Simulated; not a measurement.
# The cost of calculations on C2H6ClGaS

C2H6ClGaS has 11 atoms, and is taken here as neutral and with spin multiplicity 1. A run at the r²SCAN-D4/def2-SVP level (126 basis functions) took 2.8 s, on 2 threads of an Arm Neoverse V2. Every run below took under ten seconds.

Neighbour distances include: Ga–Cl 2.46 Å, Ga–S 2.24 Å, Ga–C 2.03 Å, C–Cl 1.84 Å. Single points, computed with an electronic-structure code. Hardware for each run: 2 threads of an Arm Neoverse V2.

| Method | Basis | Energy (hartree) | HOMO–LUMO gap (eV) | Wall time | Notes |
| --- | --- | --- | --- | --- | --- |
| r²SCAN-D4 | def2-SVP (126 functions) | −2862.41807 | 5.38 | 2.8 s | no search from other starts |
| HF | STO-3G (52 functions) | −2826.97223 | – | 0.38 s |  |

No ratio is drawn from the two times, since the runs differ in settings.

The r²SCAN-D4/def2-SVP run was launched with `dft run input.yaml --threads 2 --pin off --max-ram 5220MiB --events-out events.jsonl --progress --plain --runs-dir runs`.

Times are wall-clock times, each measured once on a shared host, where other jobs can slow it. The program was a development build of December 2026, and later builds may differ in speed. Unless noted, its times include a search for a lower state from other starts. Results belong to these settings; their convergence is not shown here.
